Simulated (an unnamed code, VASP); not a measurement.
K8Ta5Nb3O24: results and run times by method

The system is a periodic cell of composition K8Ta5Nb3O24. A run at the r²SCAN level (40 atoms, 1×1×1 shifted k mesh) took 3.2 s in the unnamed code, on one NVIDIA GB300 GPU and 8 threads of an Arm Neoverse V2.

Cell: 40 atoms, space group Cm, edges of 7.982 Å, angles of 90°, 12.71 Å³ per atom. Single point with forces, populations and analysis of states, run with the unnamed code. Settings: plane waves to 500 eV with PAW; a 1×1×1 shifted k mesh; no spin polarisation; symmetry off. r²SCAN took 3.2 s on one NVIDIA GB300 GPU and 8 threads of an Arm Neoverse V2. Result: gap 3.41 eV, largest force 0.109 eV/Å.

The cell is the same as above. Single point with forces and stress, run with VASP 6.6.1. Settings: plane waves to 700 eV with PAW (K_sv, Nb_sv, O, Ta_pv); a 1×1×1 shifted k mesh; no spin polarisation; symmetry off; PBEsol. Result: gap 2.96 eV, pressure 0.3 GPa, largest force 0.117 eV/Å.

The r²SCAN run was launched with:
    dft run in.yaml --threads 8 --pin off --max-ram 118750MiB --runs-dir r --events-out ev --progress --plain --backend cuda --devices 0,

Times are wall-clock times, each measured once on a shared host, where other jobs can slow it. Other jobs may have used the GPU too. The times of the unnamed code are those of a development build of December 2026. Gaps are read on the k mesh, which can miss the band edges. The 1×1×1 mesh is coarse, and a denser one would cost more. The results hold for the settings shown, and need not be converged.
